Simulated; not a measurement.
# Timings for Sc3Al13N16: PBEsol and HSE06

The system is a periodic cell of composition Sc3Al13N16. A run at the HSE06 level (96 atoms, 1×1×1 k mesh) finished in 27 s, on one NVIDIA GB300 GPU and 8 threads of an Arm Neoverse V2.

Cell: 96 atoms, space group P1, edges of 9.561, 11.090 and 10.027 Å, angles of 90°, 11.07 Å³ per atom. Single point with forces, populations and analysis of states, run with an electronic-structure code. Settings: plane waves to 420 eV with PAW; a 1×1×1 k mesh; no spin polarisation. HSE06 took 27 s on one NVIDIA GB300 GPU and 8 threads of an Arm Neoverse V2. Result: gap 5.24 eV, largest force 0.295 eV/Å.

Starting cell: 96 atoms, space group P1, edges of 9.671, 11.167 and 9.766 Å, angles of 90°, 10.99 Å³ per atom. Relaxation of the atoms and part of the cell, run with an electronic-structure code. Further output: populations. Settings: plane waves to 420 eV with PAW; a 1×1×1 shifted k mesh; no spin polarisation. PBEsol took 10 s on one NVIDIA GB300 GPU and 8 threads of an Arm Neoverse V2. Result: relaxed volume 11.07 Å³/atom, gap 4.03 eV.

The HSE06 run was launched with `dft run in.yaml --threads 8 --pin off --max-ram 76000MiB --runs-dir r --events-out ev --progress --plain --backend cuda --devices 0,`.

Each time is the wall time of a single run on a host shared with other jobs, which makes it rough. Other jobs may have used the GPU too. The times of the program are those of a development build of December 2026. Gaps are read on the k mesh, which can miss the band edges. Results belong to these settings; their convergence is not shown here.
